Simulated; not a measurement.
# Co2Ge at 3 levels of theory: results, times and hardware

The system is a crystal of composition Co2Ge. A relaxation of cell and atoms at the r²SCAN level (6 atoms, 8×8×6 k mesh) took 3.5 min, on 2 threads of an Intel Xeon Platinum 8488C (Sapphire Rapids).

Starting cell: 6 atoms, space group P6_3/mmc, edges of 4.005, 4.005 and 5.015 Å, angles of 90°, 90° and 120°, 11.61 Å³ per atom. Relaxations of cell and atoms, computed with an electronic-structure code.
- PBE (plane waves to 420 eV with PAW; 12×12×8 mesh; spin-polarised; also populations and fields on a grid): 4.9 min on 1 thread of an AMD EPYC 7R43 (Zen 3); relaxed volume 11.56 Å³/atom, no gap, net moment 0.00 μB
- PBEsol (plane waves to 420 eV with PAW; 9×9×7 mesh; no spin polarisation; also fields on a grid): 37 s on 2 threads of an Arm Neoverse V1; relaxed volume 11.09 Å³/atom, no gap
- r²SCAN (plane waves to 500 eV with PAW; 8×8×6 mesh; spin-polarised): 3.5 min on 2 threads of an Intel Xeon Platinum 8488C (Sapphire Rapids); relaxed volume 11.44 Å³/atom, no gap, net moment 3.52 μB
- r²SCAN (plane waves to 500 eV with PAW; 12×12×8 mesh; spin-polarised; also populations): 10 min on 1 thread of an Intel Xeon 6975P-C (Granite Rapids); relaxed volume 11.57 Å³/atom, no gap, net moment 4.48 μB

No ratio to PBE is drawn for r²SCAN (8×8×6 mesh) or r²SCAN (12×12×8 mesh), since the runs differ in hardware and settings.

The r²SCAN (8×8×6 mesh) run was launched with `dft run input.yaml --threads 2 --pin off --max-ram 5632MiB --backend cpu --events-out ev --progress --plain --runs-dir out`.

Times are wall-clock times, each measured once on a shared host, where other jobs can slow it. The program was a development build of December 2026, and later builds may differ in speed. With spin, its times can include a search for a lower state. Some runs may not have reached the lowest state. The results hold for the settings shown, and need not be converged.
